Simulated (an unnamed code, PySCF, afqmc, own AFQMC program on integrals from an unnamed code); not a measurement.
# The cost of calculations on GeH2O

GeH2O has 4 atoms, and is taken here with a charge of +1 and with spin multiplicity 2. A run at the CCSDT(Q)/cc-pVTZ level (101 basis functions) finished in 32 s in the unnamed code, on one NVIDIA H100 GPU and 2 threads of an AMD EPYC 7R13 (Zen 3).

Neighbour distances: Ge–O 1.63 Å, Ge–H 1.54 Å. Single points, run with the unnamed code. Settings: unrestricted.

| Method | Basis | Energy (hartree) | Correlation energy (hartree) | Wall time | Hardware | Notes |
| --- | --- | --- | --- | --- | --- | --- |
| BLYP | cc-pVTZ (101 functions) | −2153.13676 | – | 4.7 s | 1 × NVIDIA H100 + 2 threads, AMD EPYC 7R13 (Zen 3) |  |
| PBE | cc-pVTZ (101 functions) | −2152.68761 | – | 3.8 s | 1 × NVIDIA H100 + 2 threads, AMD EPYC 7R13 (Zen 3) |  |
| r²SCAN | cc-pVTZ (101 functions) | −2153.03636 | – | 1.8 s | 1 × NVIDIA H100 + 2 threads, AMD EPYC 7R13 (Zen 3) |  |
| HF | cc-pVTZ (101 functions) | −2151.10560 | – | 8.0 s | 1 thread, AMD EPYC 7R13 (Zen 3) |  |
| B3LYP | cc-pVTZ (101 functions) | −2153.12888 | – | 1.3 s | 1 × NVIDIA H100 + 2 threads, AMD EPYC 7R13 (Zen 3) |  |
| PBE0 | cc-pVTZ (101 functions) | −2152.73688 | – | 1.3 s | 1 × NVIDIA H100 + 2 threads, AMD EPYC 7R13 (Zen 3) |  |
| ωB97M-V | cc-pVTZ (101 functions) | −2152.93768 | – | 2.3 s | 1 × NVIDIA H100 + 2 threads, AMD EPYC 7R13 (Zen 3) |  |
| B2PLYP | cc-pVTZ (101 functions) | −2152.61983 | – | 4.8 s | 1 × NVIDIA H100 + 2 threads, AMD EPYC 7R13 (Zen 3) | 15 frozen orbitals |
| RPA@PBE | cc-pVTZ (101 functions) | −2151.57335 | −0.53862 | 7.5 s | 1 × NVIDIA H100 + 2 threads, AMD EPYC 7R13 (Zen 3) | 15 frozen orbitals |
| CCSD(T) | cc-pVTZ (101 functions) | −2151.42247 | −0.31684 | 6.0 s | 1 × NVIDIA H100 + 2 threads, AMD EPYC 7R13 (Zen 3) | 15 frozen orbitals |
| CCSD(T) | def2-QZVPP (206 functions) | −2151.45351 | −0.33671 | 28 s | 1 × NVIDIA H100 + 1 thread, AMD EPYC 7R13 (Zen 3) | 15 frozen orbitals |
| CCSDT(Q) | cc-pVTZ (101 functions) | −2151.42450 | −0.31886 | 32 s | 1 × NVIDIA H100 + 2 threads, AMD EPYC 7R13 (Zen 3) | 15 frozen orbitals |

No ratio to PBE/cc-pVTZ is drawn for the higher levels, because of different hardware or settings or searches for a lower state. CCSDT(Q)/cc-pVTZ lies 2.03 millihartree below CCSD(T)/cc-pVTZ.

The geometry is the same as above. Single points, run with afqmc (an in-house AFQMC program). Settings: unrestricted; 11 correlated electrons; integrals made beforehand.

| Method | Basis | Energy (hartree) | Hardware | Notes |
| --- | --- | --- | --- | --- |
| AFQMC/HF | cc-pVDZ (51 functions) | −2151.25796 | 1 thread, Arm Neoverse V2 | phaseless, with the HF trial state; statistical error 2.58 millihartree |
| AFQMC/HF | cc-pVTZ (101 functions) | −2151.42499 | 1 × NVIDIA H100 + 2 threads, AMD EPYC 7R13 (Zen 3) | phaseless, with the HF trial state; statistical error 0.95 millihartree |

Another geometry was used too. Neighbour distances: Ge–O 1.57 Å, Ge–H 1.52 to 1.53 Å. Single points, run with the unnamed code. Settings: STO-3G (25 functions); unrestricted. Hardware for each run: 1 thread of an Arm Neoverse V1.

| Method | Energy (hartree) | Correlation energy (hartree) | Wall time | Notes |
| --- | --- | --- | --- | --- |
| PBE | −2127.68375 | – | 2.3 s |  |
| MP2 | −2126.56960 | −0.06438 | 0.44 s | 10 frozen orbitals |
| full CI | −2126.60215 | – | 47 s | 10 frozen orbitals |

No ratio to PBE is drawn for MP2 or full CI, because of searches for a lower state.

The geometry is the same as just above. Single points, run with PySCF 2.14.0. Settings: cc-pVTZ (101 functions); unrestricted. Each one ran with 1 thread of an Arm Neoverse V2.

| Method | Energy (hartree) | Correlation energy (hartree) | Notes |
| --- | --- | --- | --- |
| PBE | −2152.67765 | – |  |
| r²SCAN | −2153.02687 | – |  |
| PBE0 | −2152.72677 | – |  |
| B2PLYP | −2152.63522 | – | 10 frozen orbitals |
| CCSD(T) | −2151.49144 | −0.39715 | 10 frozen orbitals |

The CCSDT(Q)/cc-pVTZ run was launched with `dft run in.yaml --threads 2 --pin off --events-out ev --progress --plain --max-ram 23808MiB --backend cuda --devices 0, --max-vram 18GiB`.

Times are wall-clock times, each measured once on a host shared with other jobs, which makes it rough. Other jobs may have used the GPU too. The unnamed code was a development build of December 2026, and later builds may differ in speed. Unless noted, its times include a search for a lower state from other starts. The results hold for the settings shown, and need not be converged.
